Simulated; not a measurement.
# How long does r²SCAN take for AlSiNH5Cl?

AlSiNH5Cl (SMILES [Cl][AlH-]1[NH2+][SiH2]1) has 9 atoms, and is taken here as neutral and with spin multiplicity 1. A run at the r²SCAN-D4/def2-SVP level (93 basis functions) took 3.3 s, on 1 thread of an Arm Neoverse V2. Every run below took under ten seconds.

Neighbour distances include: Al–Cl 2.03 Å, Al–Si 2.41 Å, Si–N 2.00 Å, Al–N 1.97 Å. Single points, computed with an electronic-structure code. Hardware for each run: 1 thread of an Arm Neoverse V2.
- r²SCAN-D4 (def2-SVP, 93 functions; no search from other starts): 3.3 s; energy −1049.49769 hartree, HOMO–LUMO gap 4.71 eV
- HF (STO-3G, 37 functions): 0.70 s; energy −1035.95896 hartree

No ratio is drawn from the two times, since the runs differ in settings.

The r²SCAN-D4/def2-SVP run was launched with `dft run input.yaml --threads 1 --pin off --max-ram 2610MiB --events-out events.jsonl --progress --plain --runs-dir runs`.

Each time is the wall time of a single run on a host shared with other jobs, which makes it rough. The program was a development build of December 2026, and later builds may differ in speed. Unless noted, its times include a search for a lower state from other starts. The results hold for the settings shown, and need not be converged.
